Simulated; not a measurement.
# What PBEsol and HSE06 cost for Sr31MoO32

The system is a supercell of composition Sr31MoO32 with a charge of +3 per cell. A run at the HSE06 level (64 atoms, 1×1×1 shifted k mesh) took 54 s, on one NVIDIA GB300 GPU and 8 threads of an Arm Neoverse V2. Every run below took under a minute.

Cell: 64 atoms, edges of 10.245 Å, angles of 90°, 16.80 Å³ per atom. Single point with forces, populations and analysis of states, run with an electronic-structure code. Settings: plane waves to 420 eV with PAW; a 1×1×1 shifted k mesh; spin-polarised; symmetry off. HSE06 took 54 s on one NVIDIA GB300 GPU and 8 threads of an Arm Neoverse V2. Result: gap 2.19 eV, largest force 0.411 eV/Å, net moment 1.00 μB.

Starting cell: 64 atoms, edges of 10.245 Å, angles of 90°, 16.80 Å³ per atom. Its atoms' positions may differ from those above. Relaxation of the atoms, run with an electronic-structure code. Further output: populations. Settings: plane waves to 420 eV with PAW; a 1×1×1 shifted k mesh; spin-polarised; symmetry off. PBEsol took 52 s on one NVIDIA GB300 GPU and 8 threads of an Arm Neoverse V2. Result: gap 0.31 eV, net moment 1.00 μB.

The HSE06 run was launched with `dft run in.yaml --threads 8 --pin off --max-ram 118750MiB --runs-dir r --events-out ev --progress --plain --backend cuda --devices 0,`.

Times are wall-clock times, each measured once on a shared host, where other jobs can slow it. Other jobs may have used the GPU too. The times of the program are those of a development build of December 2026. With spin, its times can include a search for a lower state. Gaps lie between the cell's highest filled and lowest empty level on the k mesh. Some runs may not have reached the lowest state. The results hold for the settings shown, and need not be converged.
